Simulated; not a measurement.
# How long does MP2 take for C10H5O4Rh?

C10H5O4Rh has 20 atoms, and is taken here as neutral and with spin multiplicity 1. A run at the MP2/def2-SVP level (252 basis functions) finished in 12 s, on 4 threads of an Intel Xeon 6975P-C (Granite Rapids), building on an earlier run.

Neighbour distances: Rh–C 1.94 to 2.13 Å, C–O 1.14 to 1.15 Å, C–C 1.40 to 1.41 Å, C–H 1.09 Å. Single points, computed with an electronic-structure code. Settings: no search from other starts; started from an earlier run. Each one ran with 4 threads of an Intel Xeon 6975P-C (Granite Rapids).
- PBE-D4 (def2-TZVP, 504 functions; core potential): 9.5 s; energy −795.17797 hartree, HOMO–LUMO gap 3.79 eV
- r²SCAN-D4 (def2-TZVP, 504 functions; core potential; also forces): 19 s; energy −795.59442 hartree, HOMO–LUMO gap 4.15 eV, dipole 0.06 D
- HF (STO-3G, 102 functions): 3.9 s; energy −5312.06333 hartree, HOMO–LUMO gap 11.98 eV
- PBE0-D4 (def2-TZVP, 504 functions; core potential): 25 s; energy −795.10672 hartree, HOMO–LUMO gap 5.82 eV
- r²SCAN0-D4 (def2-TZVP, 504 functions; core potential): 36 s; energy −795.40582 hartree, HOMO–LUMO gap 6.06 eV
- MP2 (def2-SVP, 252 functions; 14 frozen orbitals; core potential): 12 s; energy −792.73257 hartree, correlation energy −2.51268 hartree

No ratio to PBE-D4/def2-TZVP is drawn for the higher levels, because of different settings or a start from an earlier run.

The MP2/def2-SVP run was launched with `dft run in.yaml --threads 4 --pin off --events-out ev --progress --plain --max-ram 9574MiB`.

Each time is the wall time of a single run on a host shared with other jobs, which makes it rough. The times of the program are those of a development build of December 2026. Results belong to these settings; their convergence is not shown here.
